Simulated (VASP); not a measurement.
# The cost of calculations on Hg

The system is a periodic cell of composition Hg. A run at the r²SCAN level (1 atom, 10×10×4 k mesh) finished in 24 min in VASP, with 1 MPI rank on an Intel Xeon Platinum 8259CL (Cascade Lake).

Cell: 1 atom, edges of 3.225, 3.228 and 8.798 Å, angles of 79.8°, 89.9° and 60°, 77.70 Å³ per atom. Single point, computed with VASP 6.6.1. Settings: plane waves to 520 eV with PAW (Hg); a 10×10×4 k mesh; no spin polarisation. PBEsol took 64 s with 1 MPI rank on an AMD EPYC 9R45 (Zen 5). Result: gap 0.76 eV, pressure 0.0 GPa.

Another cell: 1 atom, edges of 3.382, 3.393 and 8.816 Å, angles of 79.3°, 89.9° and 60.1°, 85.72 Å³ per atom. Single point, run with VASP 6.6.1. Settings: plane waves to 520 eV with PAW (Hg); a 10×10×4 k mesh; no spin polarisation. r²SCAN took 24 min with 1 MPI rank on an Intel Xeon Platinum 8259CL (Cascade Lake). Result: gap 1.70 eV, pressure 0.0 GPa.

The time of r²SCAN includes a first step with PBE, which took 2.9 min.

Each step of the r²SCAN run was launched with `mpirun -np 1 vasp_std > vasp.out`.

Times are wall-clock times, each measured once on a shared host, where other jobs can slow it. Gaps are read on the k mesh, which can miss the band edges. Results belong to these settings; their convergence is not shown here.
